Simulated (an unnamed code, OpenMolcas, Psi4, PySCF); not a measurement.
# CH4S2: results and run times by method

CH4S2 (SMILES CSS) has 7 atoms, and is taken here as neutral and with spin multiplicity 3, which need not be its ground state.

Neighbour distances: S–S 2.04 Å, C–S 1.80 Å, S–H 1.35 Å, C–H 1.09 Å. Single points, computed with Psi4 1.11. Settings: aug-cc-pVDZ (113 functions); unrestricted.

| Method | Energy (hartree) | Correlation energy (hartree) | Dipole (D) | Wall time | Hardware | Notes |
| --- | --- | --- | --- | --- | --- | --- |
| PBE | −836.36101 | – | 2.60 | 68 s | 1 thread, Intel Xeon 6975P-C (Granite Rapids) | also forces |
| r²SCAN | −836.67707 | – | 2.95 | 99 s | 1 thread, Intel Xeon 6975P-C (Granite Rapids) | also forces |
| HF | −835.11637 | – | 3.54 | 15 s | 1 thread, AMD EPYC 7R43 (Zen 3) |  |
| B3LYP | −836.79047 | – | 2.78 | 63 s | 1 thread, Intel Xeon 6975P-C (Granite Rapids) | also forces |
| BHLYP | −836.71674 | – | 3.22 | 83 s | 1 thread, AMD EPYC 7R43 (Zen 3) |  |
| ωB97M-V | −836.67132 | – | 3.01 | 6.7 min | 1 thread, AMD EPYC 7R43 (Zen 3) |  |
| DSD-PBEP86 | −836.01731 | – | – | 43 s | 1 thread, Intel Xeon 6975P-C (Granite Rapids) | 11 frozen orbitals; density fitting for correlation |
| MP2 | −835.54243 | −0.42607 | – | 31 s | 1 thread, AMD EPYC 7R43 (Zen 3) | 11 frozen orbitals |
| MP3 | −835.58370 | −0.46733 | – | 34 s | 1 thread, Intel Xeon 6975P-C (Granite Rapids) | 11 frozen orbitals |
| CCSD | −835.59004 | −0.47368 | – | 4.2 min | 1 thread, Intel Xeon Platinum 8259CL (Cascade Lake) | 11 frozen orbitals |

With matching settings and hardware, ωB97M-V took about 26 times as long as HF. No ratio to HF is drawn for some of the others, since the runs differ in hardware or settings. MP2 gives 90 % of the correlation energy of CCSD.

The geometry is the same as above. Single points, run with PySCF 2.14.0. Settings: aug-cc-pVDZ (113 functions); unrestricted.

| Method | Energy (hartree) | Dipole (D) | Notes |
| --- | --- | --- | --- |
| PBE | −836.36101 | 2.60 |  |
| r²SCAN | −836.67702 | 2.95 |  |
| B3LYP | −836.79047 | 2.78 |  |
| B2PLYP | −836.42558 | – | 11 frozen orbitals |

The geometry is the same as above. Single points, computed with OpenMolcas 26.06. Settings: aug-cc-pVDZ (113 functions); unrestricted. Each run used 1 thread of an Arm Neoverse V1.

| Method | Energy (hartree) | Dipole (D) |
| --- | --- | --- |
| PBE | −836.36101 | 2.60 |
| r²SCAN | −836.67701 | 2.95 |
| HF | −835.11637 | 3.54 |
| B3LYP | −836.79047 | 2.78 |

The geometry is the same as above. Single points, computed with the unnamed code. Settings: aug-cc-pVDZ (113 functions); unrestricted. Hardware for each run: 1 thread of an Arm Neoverse V1.

| Method | Energy (hartree) | Correlation energy (hartree) | Notes |
| --- | --- | --- | --- |
| PBE | −836.36101 | – |  |
| r²SCAN | −836.67702 | – |  |
| HF | −835.11637 | – |  |
| B3LYP | −836.79047 | – |  |
| B2PLYP | −836.42558 | – | 11 frozen orbitals |
| MP2 | −835.54243 | −0.42607 | 11 frozen orbitals |
| CCSD(T) | −835.60763 | −0.49126 | 11 frozen orbitals |

No ratio to PBE is drawn for the higher levels, because of different settings or searches for a lower state. MP2 gives 87 % of the correlation energy of CCSD(T).

The CCSD(T) run was launched with `dft run run.yaml --threads 1 --pin off --max-ram 3480MiB --events-out events.jsonl --progress --plain --runs-dir runs`.

Times are wall-clock times, each measured once on a shared host, where other jobs can slow it. The unnamed code was a development build of December 2026. The results hold for the settings shown, and need not be converged.
